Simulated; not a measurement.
# CHGeSi at 12 levels of theory: results, times and hardware

CHGeSi has 4 atoms, and is taken here with a charge of +1 and with spin multiplicity 1. A run at the CCSDT(Q)/cc-pVDZ level (64 basis functions) needed 19 s, on 1 thread of an Arm Neoverse V1. Every run below took under a minute.

Neighbour distances: Ge–Si 2.49 Å, Ge–C 1.85 Å, Si–C 1.73 Å, Si–H 1.50 Å. Single points, computed with an electronic-structure code. Settings: cc-pVDZ (64 functions). Hardware for each run: 1 thread of an Arm Neoverse V1.

| Method | Energy (hartree) | Correlation energy (hartree) | Wall time | Notes |
| --- | --- | --- | --- | --- |
| LDA | −2400.05885 | – | 2.9 s | unrestricted |
| PBE | −2404.23025 | – | 11 s | unrestricted |
| r²SCAN | −2404.66859 | – | 32 s | unrestricted; also forces |
| HF | −2402.30690 | – | 7.5 s | unrestricted |
| B3LYP | −2404.79777 | – | 7.0 s | unrestricted |
| HSE06 | −2404.29238 | – | 11 s | unrestricted |
| ωB97M-V | −2404.59054 | – | 26 s | unrestricted; also forces |
| B2PLYP | −2404.15477 | – | 23 s | 20 frozen orbitals; unrestricted |
| RPA@PBE | −2402.74078 | −0.48872 | 16 s | 20 frozen orbitals; unrestricted |
| MRCISD+Q(8,8) | −2402.62057 | – | 26 s | frozen core |
| CCSD(T) | −2402.62074 | −0.32904 | 6.0 s | 20 frozen orbitals; also forces |
| CCSDT(Q) | −2402.62393 | −0.33222 | 19 s | 20 frozen orbitals |

On like hardware and at like settings, CCSDT(Q) took about 0.73 times as long as MRCISD+Q(8,8). A ratio under one can come from fewer iterations or a quieter host. No ratio to MRCISD+Q(8,8) is drawn for CCSD(T), since the runs differ in settings. ⟨S²⟩ of the unrestricted determinant reaches 0.79, against 0.00 for a pure spin state. CCSDT(Q) lies 3.19 millihartree below CCSD(T).

The CCSDT(Q) run was launched with `dft run in.yaml --threads 1 --pin off --events-out ev --progress --plain --max-ram 2393MiB`.

Times are wall-clock times, each measured once on a shared host, where other jobs can slow it. The program was a development build of December 2026, and later builds may differ in speed. Unless noted, its times include a search for a lower state from other starts. The results hold for the settings shown, and need not be converged.
